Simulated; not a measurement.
# In3P2: results and run times by method

In3P2 has 5 atoms, and is taken here with a charge of +1 and with spin multiplicity 3, which need not be its ground state. A run at the CCSD(T)/def2-SVP level (114 basis functions) needed 41 s, on 4 threads of an Arm Neoverse V2, building on an earlier run. Every run below took under a minute.

Neighbour distances: In–P 2.94 to 3.02 Å, P–P 2.10 Å. Single points, computed with an electronic-structure code. Settings: unrestricted; no search from other starts. Each run used 4 threads of an Arm Neoverse V2.

| Method | Basis | Energy (hartree) | Correlation energy (hartree) | Wall time | Notes |
| --- | --- | --- | --- | --- | --- |
| PBE-D4 | def2-TZVP (224 functions) | −1252.74649 | – | 5.5 s | core potential; started from an earlier run |
| r²SCAN-D4 | def2-TZVP (224 functions) | −1253.18041 | – | 15 s | core potential; started from an earlier run |
| HF | STO-3G (99 functions) | −17722.28110 | – | 7.0 s |  |
| CAM-B3LYP-D4 | def2-TZVP (224 functions) | −1252.96031 | – | 17 s | core potential; started from an earlier run |
| PBE0-D4 | def2-TZVP (224 functions) | −1252.77741 | – | 13 s | core potential; started from an earlier run |
| B2PLYP | def2-TZVP (224 functions) | −1252.14071 | – | 15 s | 22 frozen orbitals; core potential; started from an earlier run |
| MP2 | def2-TZVP (224 functions) | −1250.10797 | −1.07055 | 11 s | 22 frozen orbitals; core potential; started from an earlier run |
| CCSD(T) | def2-SVP (114 functions) | −1249.26202 | −0.47193 | 41 s | 22 frozen orbitals; core potential; started from an earlier run |

No ratio to PBE-D4/def2-TZVP is drawn for the higher levels, because of different settings or a start from an earlier run.

The CCSD(T)/def2-SVP run was launched with `dft run in.yaml --threads 4 --pin off --events-out ev --progress --plain --max-ram 4787MiB`.

Times are wall-clock times, each measured once on a host shared with other jobs, which makes it rough. The times of the program are those of a development build of December 2026. Results belong to these settings; their convergence is not shown here.
